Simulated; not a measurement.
# What PBEsol and HSE06 cost for ZnTe

The system is a periodic cell of composition ZnTe. A run at the HSE06 level (64 atoms, 1×1×1 k mesh) took 2.8 min, on one NVIDIA H100 GPU and 2 threads of an AMD EPYC 7R13 (Zen 3).

Cell: 64 atoms, space group F-43m, edges of 12.132 Å, angles of 90°, 27.90 Å³ per atom. Single points with forces, populations and analysis of states, run with an electronic-structure code. Settings: a 1×1×1 k mesh; no spin polarisation. Hardware for each run: one NVIDIA H100 GPU and 2 threads of an AMD EPYC 7R13 (Zen 3).

| Method | Basis | Gap (eV) | Wall time | Notes |
| --- | --- | --- | --- | --- |
| PBEsol | PAW, 420 eV | 1.22 | 14 s | also stress and fields on a grid |
| r²SCAN | PAW, 500 eV | 1.90 | 18 s |  |
| HSE06 | PAW, 420 eV | 2.39 | 2.8 min |  |

No ratio to PBEsol is drawn for r²SCAN or HSE06, since the runs differ in settings. From PBEsol to HSE06 the gap goes from 1.22 to 2.39 eV.

The HSE06 run was launched with `dft run in.yaml --threads 2 --pin off --max-ram 20900MiB --runs-dir r --events-out ev --progress --plain --backend cuda --devices 0, --max-vram 18GiB`.

Each time is the wall time of a single run on a shared host, where other jobs can slow it. Other jobs may have used the GPU too. The times of the program are those of a development build of December 2026. Gaps are read on the k mesh, which can miss the band edges. Results belong to these settings; their convergence is not shown here.
